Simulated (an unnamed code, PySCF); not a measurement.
# C2HFZn: results and run times by method

C2HFZn (SMILES C#[C][Zn][F]) has 5 atoms, and is taken here as neutral and with spin multiplicity 1. A run at the CCSD(T)/def2-TZVPP level (171 basis functions) took 52 s in the unnamed code, on 2 threads of an Arm Neoverse V1.

Neighbour distances: Zn–F 1.74 Å, Zn–C 1.85 Å, C–C 1.21 Å, C–H 1.07 Å. Single points, run with the unnamed code. Hardware for each run: 2 threads of an Arm Neoverse V1.

| Method | Basis | Energy (hartree) | Correlation energy (hartree) | HOMO–LUMO gap (eV) | Dipole (D) | Wall time | Notes |
| --- | --- | --- | --- | --- | --- | --- | --- |
| LDA | def2-TZVPP (171 functions) | −1951.85542 | – | 5.61 | – | 1.1 s |  |
| BLYP-D4 | def2-TZVPP (171 functions) | −1956.16189 | – | 5.50 | – | 1.9 s |  |
| B97M-V | def2-TZVPP (171 functions) | −1955.70409 | – | 5.92 | – | 9.0 s |  |
| r²SCAN-D4 | def2-TZVPP (171 functions) | −1955.99433 | – | 6.11 | 2.28 | 4.3 s | also forces |
| BHLYP-D4 | def2-TZVPP (171 functions) | −1955.97325 | – | 9.45 | – | 2.9 s |  |
| HSE06-D4 | def2-TZVPP (171 functions) | −1955.64415 | – | 6.91 | – | 3.0 s |  |
| PBE0-D4 | def2-TZVPP (171 functions) | −1955.65411 | – | 7.68 | – | 2.5 s |  |
| PBE-QIDH | def2-TZVPP (171 functions) | −1955.38258 | – | – | – | 4.7 s | 12 frozen orbitals |
| MP2 | def2-QZVPP (301 functions) | −1954.79131 | −1.13315 | – | – | 12 s | 12 frozen orbitals |
| RPA@PBE | def2-TZVPP (171 functions) | −1955.00491 | −1.46816 | – | – | 4.0 s | 12 frozen orbitals |
| CCSD(T) | def2-TZVPP (171 functions) | −1954.65764 | −1.04949 | – | – | 52 s | 12 frozen orbitals |

At the same numerical settings on the same kind of machine, PBE-QIDH/def2-TZVPP took about 4.2 times as long as LDA/def2-TZVPP, RPA@PBE/def2-TZVPP about 3.6 times and CCSD(T)/def2-TZVPP about 47 times. No ratio to LDA/def2-TZVPP is drawn for r²SCAN-D4/def2-TZVPP or MP2/def2-QZVPP, since the runs differ in settings.

Another geometry was used too. Neighbour distances: Zn–F 1.68 Å, Zn–C 1.89 Å, C–C 1.20 Å, C–H 1.05 Å. The geometry need not be a minimum. Single points, computed with PySCF 2.14.0. Each run used 1 thread of an Arm Neoverse V1.

| Method | Basis | Energy (hartree) | Correlation energy (hartree) | HOMO–LUMO gap (eV) | Dipole (D) | Notes |
| --- | --- | --- | --- | --- | --- | --- |
| OLYP-D4 | pc-1 (78 functions) | −1956.37678 | – | 5.59 | 1.62 |  |
| CCSD(T) | pcseg-1 (78 functions) | −1954.00933 | −0.76212 | – | – | 8 frozen orbitals |

The CCSD(T)/def2-TZVPP run was launched with `dft run in.yaml --threads 2 --pin off --events-out ev --progress --plain --max-ram 4352MiB`.

Times are wall-clock times, each measured once on a host shared with other jobs, which makes it rough. The times of the unnamed code are those of a development build of December 2026. Unless noted, its times include a search for a lower state from other starts. Results belong to these settings; their convergence is not shown here.
